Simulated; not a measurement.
What HF and r²SCAN cost for SnSi2H2

SnSi2H2 (SMILES [SiH2]=[Si]=[Sn]) has 5 atoms, and is taken here as neutral and with spin multiplicity 3, which need not be its ground state. A run at the r²SCAN-D4/def2-SVP level (72 basis functions) needed 9.3 s, on 1 thread of an Intel Xeon at 2.5 GHz (Skylake/Cascade Lake).

Neighbour distances: Sn–Si 2.38 Å, Si–Si 2.21 Å, Si–H 1.47 Å. Single points, run with an electronic-structure code. Settings: unrestricted. Each run used 1 thread of an Intel Xeon at 2.5 GHz (Skylake/Cascade Lake).

Method     Basis                    Energy (hartree)  Wall time  Notes
r²SCAN-D4  def2-SVP (72 functions)  −794.23728        9.3 s      no search from other starts; core potential
HF         STO-3G (47 functions)    −6535.48206       24 s

No cost ratio is given, since the runs differ in settings. ⟨S²⟩ of the unrestricted determinant reaches 2.53, against 2.00 for a pure spin state.

The r²SCAN-D4/def2-SVP run was launched with:
    dft run input.yaml --threads 1 --pin off --max-ram 2610MiB --events-out events.jsonl --progress --plain --runs-dir runs

Each time is the wall time of a single run on a shared host, where other jobs can slow it. The program was a development build of December 2026, and later builds may differ in speed. Unless noted, its times include a search for a lower state from other starts. Results belong to these settings; their convergence is not shown here.
